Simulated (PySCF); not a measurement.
# What PBE and B3LYP cost for C9H5ClN2O2

C9H5ClN2O2 (SMILES O=[N+]([O-])c1cccc2cc(Cl)cnc12) has 19 atoms, and is taken here as neutral and with spin multiplicity 1. An NMR calculation at the B3LYP/pcSseg-1 level (270 basis functions) needed 1.7 min in PySCF, on 1 thread of an Intel Xeon Platinum 8259CL (Cascade Lake).

Neighbour distances include: C–Cl 1.72 Å, N–O 1.20 to 1.21 Å, C–N 1.30 to 1.46 Å, C–C 1.37 to 1.42 Å. NMR calculations, computed with PySCF 2.14.0 (with in-house routines). Settings: pcSseg-1 (270 functions); density fitting. Hardware for each run: 1 thread of an Intel Xeon Platinum 8259CL (Cascade Lake).

| Method | Mean C shielding (ppm) | Mean H shielding (ppm) | HOMO–LUMO gap (eV) | Wall time | Notes |
| --- | --- | --- | --- | --- | --- |
| PBE | 44.4 | 23.49 | 3.12 | 3.9 min |  |
| B3LYP | 40.3 | 23.62 | 4.63 | 1.7 min |  |
| PBE0 | 46.3 | 23.36 | 5.00 | 3.0 min | also fields on a grid |

No ratio to PBE is drawn for B3LYP or PBE0, because of different settings or possibly different loads on the hosts. A busy host probably lengthened the runs of PBE and PBE0.

Each time is the wall time of a single run on a host shared with other jobs, which makes it rough. Results belong to these settings; their convergence is not shown here.
